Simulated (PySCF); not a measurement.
# The cost of calculations on C6H13OP

C6H13OP (SMILES CC1CC(C)[PH](=O)C1) has 21 atoms, and is taken here as neutral and with spin multiplicity 1. An NMR calculation at the PBE0/pcSseg-1 level (208 basis functions) finished in 29 s in PySCF, on 1 thread of an Arm Neoverse V2.

Neighbour distances include: P–O 1.50 Å, C–P 1.84 to 1.85 Å, C–C 1.52 to 1.54 Å, P–H 1.43 Å. NMR calculations, run with PySCF 2.14.0 (with in-house routines). Settings: pcSseg-1 (208 functions); density fitting. Hardware for each run: 1 thread of an Arm Neoverse V2.
- PBE0 (continuum solvent, water): 29 s; mean C shielding 152.5 ppm, mean H shielding 29.33 ppm, HOMO–LUMO gap 8.70 eV
- ωB97X-D: 38 s; mean C shielding 153.0 ppm, mean H shielding 29.58 ppm, HOMO–LUMO gap 11.76 eV

No cost ratio is given, since the runs differ in settings.

Times are wall-clock times, each measured once on a host shared with other jobs, which makes it rough. The results hold for the settings shown, and need not be converged.
